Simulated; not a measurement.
# Timings for LiBNH3S: PBE, CCSD(T) and more

LiBNH3S has 7 atoms, and is taken here as neutral and with spin multiplicity 1. A run at the CCSD(T)/def2-TZVPP level (165 basis functions) needed 25 s, on 2 threads of an Arm Neoverse V2.

Neighbour distances include: B–S 1.83 Å, B–N 1.37 Å, Li–N 1.76 Å, Li–B 2.14 Å. Single points, run with an electronic-structure code. Settings: def2-TZVPP (165 functions). Hardware for each run: 2 threads of an Arm Neoverse V2.

| Method | Energy (hartree) | Correlation energy (hartree) | HOMO–LUMO gap (eV) | Wall time | Notes |
| --- | --- | --- | --- | --- | --- |
| PBE-D4 | −486.95473 | – | – | 1.6 s |  |
| r²SCAN-D4 | −487.17619 | – | – | 3.7 s |  |
| B3LYP-D4 | −487.29598 | – | – | 2.3 s |  |
| PBE0-D4 | −486.99893 | – | 5.23 | 2.1 s |  |
| ωB97M-V | −487.19013 | – | – | 8.0 s |  |
| CCSD(T) | −486.58925 | −0.59854 | – | 25 s | 7 frozen orbitals |

With matching settings and hardware, r²SCAN-D4 took about 2.3 times as long as PBE-D4, ωB97M-V about 5.0 times and CCSD(T) about 16 times.

The CCSD(T) run was launched with `dft run in.yaml --threads 2 --pin off --events-out ev --progress --plain --max-ram 4352MiB`.

Each time is the wall time of a single run on a shared host, where other jobs can slow it. The program was a development build of December 2026, and later builds may differ in speed. Unless noted, its times include a search for a lower state from other starts. The results hold for the settings shown, and need not be converged.
